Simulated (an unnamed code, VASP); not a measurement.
How long does G₀W₀+BSE@PBE take for BaGaGeH?

The system is a crystal of composition BaGaGeH. A run at the G₀W₀+BSE@PBE level (4 atoms, 4×4×3 k mesh) finished in 18 min in VASP, with 1 MPI rank on an Intel Xeon Platinum 8488C (Sapphire Rapids).

Cell: 4 atoms, space group P3m1, edges of 4.334, 4.334 and 5.189 Å, angles of 90°, 90° and 120°, 21.11 Å³ per atom. Single points, computed with VASP 6.6.1. Settings: no spin polarisation.

Method        Basis                                           k mesh  Gap (eV)  Lowest direct exciton (eV)  Pressure (GPa)  Largest force (eV/Å)  Wall time  Hardware                                                 Notes
PBE           PAW (Ba_sv_GW, Ga_d_GW, Ge_d_GW, H_GW), 450 eV  3×3×2   0.25      –                           –               0.086                 16 s       1 MPI rank, Intel Xeon Platinum 8559C (Emerald Rapids)   also forces, stress and fields on a grid
r²SCAN        PAW (Ba_sv, Ga_d, Ge_d, H), 550 eV              6×6×4   0.44      –                           0.7             0.074                 4.0 min    1 MPI rank, AMD EPYC (Zen 5)                             also forces and stress
PBE0          PAW (Ba_sv, Ga_d, Ge_d, H), 410 eV              4×4×3   1.78      –                           0.3             0.080                 17 min     1 MPI rank, Intel Xeon Platinum 8559C (Emerald Rapids)   also forces and stress
evGW₀@PBE     PAW (Ba_sv_GW, Ga_d_GW, Ge_d_GW, H_GW), 500 eV  3×3×2   0.67      –                           –               –                     16 min     1 MPI rank, Intel Xeon Platinum 8488C (Sapphire Rapids)  271 bands; screening to 120 eV; 4 iterations; PRECFOCK = Fast
G₀W₀+BSE@PBE  PAW (Ba_sv_GW, Ga_d_GW, Ge_d_GW, H_GW), 450 eV  4×4×3   1.05      1.14                        –               –                     18 min     1 MPI rank, Intel Xeon Platinum 8488C (Sapphire Rapids)  303 bands; screening to 100 eV; BSE over 4 filled and 4 empty bands; PRECFOCK = Fast in GW

No ratio to PBE is drawn for the higher levels, since the runs differ in hardware or settings. The 0.67 eV of evGW₀@PBE is a quasiparticle gap; its starting point has 0.25 eV. The exciton of G₀W₀+BSE@PBE is to be compared with that run's direct quasiparticle gap of 1.22 eV. The times of r²SCAN and PBE0 include a first step with PBE, which took 46 s and 10 s. Of the 18 min for G₀W₀+BSE@PBE, the GW step itself took 16 min and the BSE step took 14 s.

The starting cell is the same as above. Relaxations of cell and atoms, run with the unnamed code. Further output: fields on a grid. Settings: no spin polarisation. Each run used 1 thread of an Arm Neoverse V1.

Method  Basis        k mesh   Relaxed volume (Å³/atom)  Gap (eV)
PBEsol  PAW, 420 eV  12×12×8  20.46                     0.21
r²SCAN  PAW, 500 eV  9×9×8    21.28                     0.57

Each step of the G₀W₀+BSE@PBE run was launched with:
    mpirun -np 1 vasp_std > vasp.out

Times are wall-clock times, each measured once on a host shared with other jobs, which makes it rough. The unnamed code was a development build of December 2026. Gaps are read on the k mesh, which can miss the band edges. Results belong to these settings; their convergence is not shown here.
